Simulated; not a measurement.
# TiVAl4 at 2 levels of theory: results, times and hardware

The system is a crystal of composition TiVAl4. A relaxation of cell and atoms at the r²SCAN level (12 atoms, 8×8×6 k mesh) needed 5.7 min, on 2 threads of a virtual AMD Turin (Zen 5). Every run below took under ten minutes.

Starting cell: 12 atoms, space group C2/m, edges of 5.502, 5.502 and 6.277 Å, angles of 102.6°, 102.6° and 90.3°, 15.06 Å³ per atom. Relaxation of cell and atoms, computed with an electronic-structure code. Further output: populations and fields on a grid. Settings: plane waves to 500 eV with PAW; an 8×8×6 k mesh; spin-polarised. r²SCAN took 5.7 min on 2 threads of a virtual AMD Turin (Zen 5). Result: relaxed volume 15.05 Å³/atom, no gap, net moment 0.74 μB.

Starting cell: 12 atoms, space group Amm2, edges of 5.480, 5.480 and 6.269 Å, angles of 102.6°, 102.6° and 90.3°, 14.92 Å³ per atom. Relaxation of cell and atoms, computed with an electronic-structure code. Further output: populations. Settings: plane waves to 420 eV with PAW; an 8×8×6 k mesh; spin-polarised. PBEsol took 4.8 min on 2 threads of a virtual AMD Turin (Zen 5). Result: relaxed volume 14.91 Å³/atom, no gap.

The r²SCAN run was launched with `dft run input.yaml --threads 2 --pin off --max-ram 5120MiB --backend cpu --events-out ev --progress --plain --runs-dir out`.

Times are wall-clock times, each measured once on a host shared with other jobs, which makes it rough. The times of the program are those of a development build of December 2026. With spin, its times can include a search for a lower state. Some runs may not have reached the lowest state. The results hold for the settings shown, and need not be converged.
